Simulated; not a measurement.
What PBE and CCSD(T) cost for Sn4O4

Sn4O4 has 8 atoms, and is taken here as neutral and with spin multiplicity 1. A run at the CCSD(T)/def2-SVP level (160 basis functions) finished in 2.5 min, on 4 threads of an Arm Neoverse V1, building on an earlier run. Every run below took under five minutes.

Neighbour distances: Sn–Sn 3.30 Å, Sn–O 2.18 Å. Single points, run with an electronic-structure code. Settings: no search from other starts; core potential; started from an earlier run. Each one ran with 4 threads of an Arm Neoverse V1.

Method      Basis                      Energy (hartree)  Correlation energy (hartree)  HOMO–LUMO gap (eV)  Wall time  Notes
PBE-D4      def2-TZVP (324 functions)  −1158.28064       –                             3.27                7.0 s
revPBE-D4   def2-TZVP (324 functions)  −1158.68424       –                             3.31                7.0 s
r²SCAN-D4   def2-TZVP (324 functions)  −1158.75550       –                             3.73                18 s
LC-ωPBE     def2-TZVP (324 functions)  −1158.46195       –                             9.40                11 s
PBE0-D4     def2-TZVP (324 functions)  −1158.26857       –                             5.06                27 s       also forces
r²SCANh-D4  def2-TZVP (324 functions)  −1158.67896       –                             4.39                25 s
MP2         def2-TZVP (324 functions)  −1155.47779       −2.21832                      –                   22 s       20 frozen orbitals
RPA@PBE     def2-TZVP (324 functions)  −1156.18920       −3.08607                      –                   31 s       20 frozen orbitals
CCSD(T)     def2-SVP (160 functions)   −1154.05093       −1.19488                      –                   2.5 min    20 frozen orbitals

No ratio to PBE-D4/def2-TZVP is drawn for the higher levels, because of different settings or a start from an earlier run.

The CCSD(T)/def2-SVP run was launched with:
    dft run in.yaml --threads 4 --pin off --events-out ev --progress --plain --max-ram 4787MiB

Times are wall-clock times, each measured once on a shared host, where other jobs can slow it. The program was a development build of December 2026, and later builds may differ in speed. The results hold for the settings shown, and need not be converged.
